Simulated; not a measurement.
CH4BFSSi: results and run times by method

CH4BFSSi (SMILES FB1[SiH2]CS1) has 9 atoms, and is taken here as neutral and with spin multiplicity 1. A run at the CCSD(T)/def2-TZVPP level (233 basis functions) needed 74 s, on 4 threads of an Arm Neoverse V2. Every run below took under five minutes.

Neighbour distances include: C–S 1.84 Å, B–S 1.80 Å, Si–C 1.91 Å, B–Si 2.01 Å. Single points, computed with an electronic-structure code. Hardware for each run: 4 threads of an Arm Neoverse V2.

Method     Basis                       Energy (hartree)  Correlation energy (hartree)  HOMO–LUMO gap (eV)  Dipole (D)  Wall time  Notes
PBE-D4     def2-TZVPP (233 functions)  −852.54369        –                             4.20                1.66        1.9 s      also forces
r²SCAN-D4  def2-TZVPP (233 functions)  −852.91215        –                             4.63                1.76        3.9 s      also forces
PBE0-D4    def2-TZVPP (233 functions)  −852.61420        –                             6.27                –           2.3 s
ωB97M-V    def2-TZVPP (233 functions)  −852.94614        –                             10.37               1.72        8.0 s      also forces
ωB97X-V    def2-TZVPP (233 functions)  −852.88857        –                             10.73               –           6.0 s
B2PLYP     def2-TZVPP (233 functions)  −852.68110        –                             –                   –           4.2 s      13 frozen orbitals
MP2        def2-QZVPP (431 functions)  −851.83190        −0.86835                      –                   –           14 s       13 frozen orbitals
CCSD(T)    def2-TZVPP (233 functions)  −851.81854        −0.88207                      –                   –           74 s       13 frozen orbitals

At the same numerical settings on the same kind of machine, r²SCAN-D4/def2-TZVPP took about 2.0 times as long as PBE-D4/def2-TZVPP, and ωB97M-V/def2-TZVPP about 4.1 times. No ratio to PBE-D4/def2-TZVPP is drawn for the other higher levels, since the runs differ in settings.

The CCSD(T)/def2-TZVPP run was launched with:
    dft run in.yaml --threads 4 --pin off --events-out ev --progress --plain --max-ram 10444MiB

Each time is the wall time of a single run on a shared host, where other jobs can slow it. The program was a development build of December 2026, and later builds may differ in speed. Unless noted, its times include a search for a lower state from other starts. The results hold for the settings shown, and need not be converged.
